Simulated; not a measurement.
# NbSi10N16 at 3 levels of theory: results, times and hardware

The system is a supercell of composition NbSi10N16 with a charge of −2 per cell. A run at the HSE06 level (27 atoms, 1×1×1 shifted k mesh) finished in 14 s, on 8 threads of an Intel Xeon 6975P-C (Granite Rapids), building on an earlier run. Every run below took under a minute.

Cell: 27 atoms, edges of 7.663, 7.663 and 5.852 Å, angles of 90°, 90° and 120°, 11.02 Å³ per atom. Single points with forces, computed with an electronic-structure code. Settings: a 1×1×1 shifted k mesh; spin-polarised; total moment held. Each run used 8 threads of an Intel Xeon 6975P-C (Granite Rapids).

| Method | Basis | Gap (eV) | Largest force (eV/Å) | Net moment (μB) | Wall time | Notes |
| --- | --- | --- | --- | --- | --- | --- |
| PBE | PAW (an earlier set), 550 eV | 0.29 | 0.022 | 1.00 | 2.1 s |  |
| r²SCAN | PAW (an earlier set), 500 eV | 0.57 | 0.579 | 1.00 | 3.8 s |  |
| HSE06 | PAW (an earlier set), 420 eV | 1.50 | 0.931 | 1.00 | 14 s | started from an earlier run; also populations, field gradients and analysis of states |

No ratio to PBE is drawn for r²SCAN or HSE06, since the runs differ in settings.

The HSE06 run was launched with `dft run input.yaml --threads 8 --pin off --max-ram 18841MiB --backend cpu --events-out ev --progress --plain --runs-dir out`.

Times are wall-clock times, each measured once on a shared host, where other jobs can slow it. The program was a development build of December 2026, and later builds may differ in speed. With spin, its times can include a search for a lower state. Gaps lie between the cell's highest filled and lowest empty level on the k mesh. The 1×1×1 mesh is coarse, and a denser one would cost more. The results hold for the settings shown, and need not be converged.
